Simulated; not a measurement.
Timings for C2H4CuNS: PBE, PBE0 and more

C2H4CuNS has 9 atoms, and is taken here as neutral and with spin multiplicity 3, which need not be its ground state. A run at the PBE0-D4/def2-TZVP level (199 basis functions) took 24 s, on 4 threads of an Arm Neoverse V1. Every run below took under a minute.

Neighbour distances include: Cu–S 2.14 Å, Cu–C 1.80 Å, C–N 1.18 to 1.41 Å, S–H 1.35 Å. Single points, run with an electronic-structure code. Settings: def2-TZVP (199 functions); unrestricted; no search from other starts. Hardware for each run: 4 threads of an Arm Neoverse V1.

Method     Energy (hartree)  Wall time  Notes
PBE-D4     −2171.47748       11 s       started from an earlier run
r²SCAN-D4  −2171.93373       24 s       started from an earlier run
PBE0-D4    −2171.49574       24 s

No ratio to PBE-D4 is drawn for r²SCAN-D4 or PBE0-D4, because of different settings or a start from an earlier run.

The PBE0-D4 run was launched with:
    dft run in.yaml --threads 4 --pin off --events-out ev --progress --plain --max-ram 3916MiB

Times are wall-clock times, each measured once on a host shared with other jobs, which makes it rough. The program was a development build of December 2026, and later builds may differ in speed. Results belong to these settings; their convergence is not shown here.
